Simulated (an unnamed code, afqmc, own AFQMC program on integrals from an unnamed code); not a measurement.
# What PBE and CCSDT(Q) cost for GaAlCl

GaAlCl has 3 atoms, and is taken here as neutral and with spin multiplicity 2. A run at the CCSDT(Q)/cc-pVTZ level (111 basis functions) took 45 s in the unnamed code, on one NVIDIA H100 GPU and 2 threads of an AMD EPYC 7R13 (Zen 3).

Neighbour distances: Ga–Al 2.32 Å, Al–Cl 2.09 Å. Single points, run with the unnamed code.

| Method | Basis | Energy (hartree) | Correlation energy (hartree) | Wall time | Hardware | Notes |
| --- | --- | --- | --- | --- | --- | --- |
| PBE | cc-pVTZ (111 functions) | −2626.94972 | – | 7.0 s | 1 × NVIDIA H100 + 2 threads, AMD EPYC 7R13 (Zen 3) | unrestricted |
| r²SCAN | cc-pVTZ (111 functions) | −2627.49062 | – | 7.5 s | 1 × NVIDIA H100 + 2 threads, AMD EPYC 7R13 (Zen 3) | unrestricted |
| HF | cc-pVTZ (111 functions) | −2624.75813 | – | 12 s | 1 thread, AMD EPYC 7R13 (Zen 3) | unrestricted |
| B3LYP | cc-pVTZ (111 functions) | −2627.64944 | – | 7.5 s | 1 × NVIDIA H100 + 2 threads, AMD EPYC 7R13 (Zen 3) | unrestricted |
| PBE0 | cc-pVTZ (111 functions) | −2627.04527 | – | 7.5 s | 1 × NVIDIA H100 + 2 threads, AMD EPYC 7R13 (Zen 3) | unrestricted |
| ωB97M-V | cc-pVTZ (111 functions) | −2627.42379 | – | 11 s | 1 × NVIDIA H100 + 2 threads, AMD EPYC 7R13 (Zen 3) | unrestricted |
| B2PLYP | cc-pVTZ (111 functions) | −2626.90256 | – | 8.5 s | 1 × NVIDIA H100 + 2 threads, AMD EPYC 7R13 (Zen 3) | 24 frozen orbitals; unrestricted |
| MP2 | cc-pVDZ (63 functions) | −2624.87860 | −0.22281 | 3.1 s | 1 thread, Arm Neoverse V2 | 24 frozen orbitals; restricted open-shell |
| RPA@PBE | cc-pVTZ (111 functions) | −2625.24497 | −0.52931 | 7.5 s | 1 × NVIDIA H100 + 2 threads, AMD EPYC 7R13 (Zen 3) | 24 frozen orbitals; unrestricted |
| CCSD(T) | cc-pVTZ (111 functions) | −2625.09582 | −0.33769 | 32 s | 1 × NVIDIA H100 + 2 threads, AMD EPYC 7R13 (Zen 3) | 24 frozen orbitals; unrestricted |
| CCSD(T) | def2-QZVPP (229 functions) | −2625.13417 | −0.36643 | 46 s | 1 × NVIDIA H100 + 1 thread, AMD EPYC 7R13 (Zen 3) | 24 frozen orbitals; unrestricted |
| CCSDT(Q) | cc-pVTZ (111 functions) | −2625.09863 | −0.34050 | 45 s | 1 × NVIDIA H100 + 2 threads, AMD EPYC 7R13 (Zen 3) | 24 frozen orbitals; unrestricted |

No ratio to PBE/cc-pVTZ is drawn for the higher levels, because of different hardware or settings or searches for a lower state. ⟨S²⟩ of the unrestricted determinant reaches 1.24, against 0.75 for a pure spin state. CCSDT(Q)/cc-pVTZ lies 2.81 millihartree below CCSD(T)/cc-pVTZ. The T1 diagnostic reaches 0.088, so coupled cluster is less dependable here than usual.

The geometry is the same as above. Single point, computed with afqmc (an in-house AFQMC program). Settings: cc-pVDZ (63 functions); unrestricted; 13 correlated electrons; integrals made beforehand. AFQMC/HF (phaseless, with the HF trial state; statistical error 1.48 millihartree) result: energy −2624.91942 hartree.

The CCSDT(Q)/cc-pVTZ run was launched with `dft run in.yaml --threads 2 --pin off --events-out ev --progress --plain --max-ram 24576MiB --backend cuda --devices 0, --max-vram 18GiB`.

Each time is the wall time of a single run on a host shared with other jobs, which makes it rough. Other jobs may have used the GPU too. The times of the unnamed code are those of a development build of December 2026. Unless noted, its times include a search for a lower state from other starts. The results hold for the settings shown, and need not be converged.
